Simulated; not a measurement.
# What LDA and r²SCAN cost for B2SiHOClF2

B2SiHOClF2 (SMILES FB(Cl)B1O[SiH]1F) has 8 atoms, and is taken here as neutral and with spin multiplicity 3, which need not be its ground state. A run at the r²SCAN/cc-pVTZ-DK level (232 basis functions) needed 54 s, on 4 threads of an Arm Neoverse V1. Every run below took under a minute.

Neighbour distances include: Si–F 1.59 Å, B–Cl 1.75 Å, Si–O 1.71 Å, B–Si 1.89 Å. Single point with forces, computed with an electronic-structure code. Settings: cc-pVDZ (111 functions); unrestricted. LDA took 8.5 s on 4 threads of an Arm Neoverse V1. Result: energy −1069.95971 hartree, dipole 2.44 D.

Another geometry was used too. Neighbour distances include: Si–F 1.74 Å, B–Cl 1.73 Å, Si–O 1.52 Å, B–Si 1.71 Å. The geometry need not be a minimum. Single point with forces, computed with an electronic-structure code. Settings: cc-pVTZ-DK (232 functions); unrestricted. r²SCAN took 54 s on 4 threads of an Arm Neoverse V1. Result: energy −1077.10431 hartree, dipole 1.47 D.

The r²SCAN/cc-pVTZ-DK run was launched with `dft run in.yaml --threads 4 --pin off --events-out ev --progress --plain --max-ram 10444MiB`.

Times are wall-clock times, each measured once on a host shared with other jobs, which makes it rough. The program was a development build of December 2026, and later builds may differ in speed. Unless noted, its times include a search for a lower state from other starts. The results hold for the settings shown, and need not be converged.
